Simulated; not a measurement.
Ca10S10: results and run times by method

The system is a slab of composition Ca10S10. A run at the HSE06 level (20 atoms, 4×4×1 k mesh) needed 14 s, on one NVIDIA GB200 GPU and 8 threads of an Arm Neoverse V2. Every run below took under a minute.

Cell: 20 atoms, edges of 3.983, 3.983 and 38.349 Å, angles of 90°. Single points with forces, populations and analysis of states, computed with an electronic-structure code. Settings: a 4×4×1 k mesh; no spin polarisation. Each one ran with one NVIDIA GB200 GPU and 8 threads of an Arm Neoverse V2.

Method  Basis        Gap (eV)  Largest force (eV/Å)  Wall time
r²SCAN  PAW, 500 eV  2.75      0.141                 3.0 s
HSE06   PAW, 420 eV  3.37      0.126                 14 s

No cost ratio is given, since the runs differ in settings.

The HSE06 run was launched with:
    dft run in.yaml --threads 8 --pin off --max-ram 118750MiB --runs-dir r --events-out ev --progress --plain --backend cuda --devices 0, --max-vram 170GiB

Times are wall-clock times, each measured once on a host shared with other jobs, which makes it rough. Other jobs may have used the GPU too. The times of the program are those of a development build of December 2026. Gaps lie between the cell's highest filled and lowest empty level on the k mesh. The results hold for the settings shown, and need not be converged.
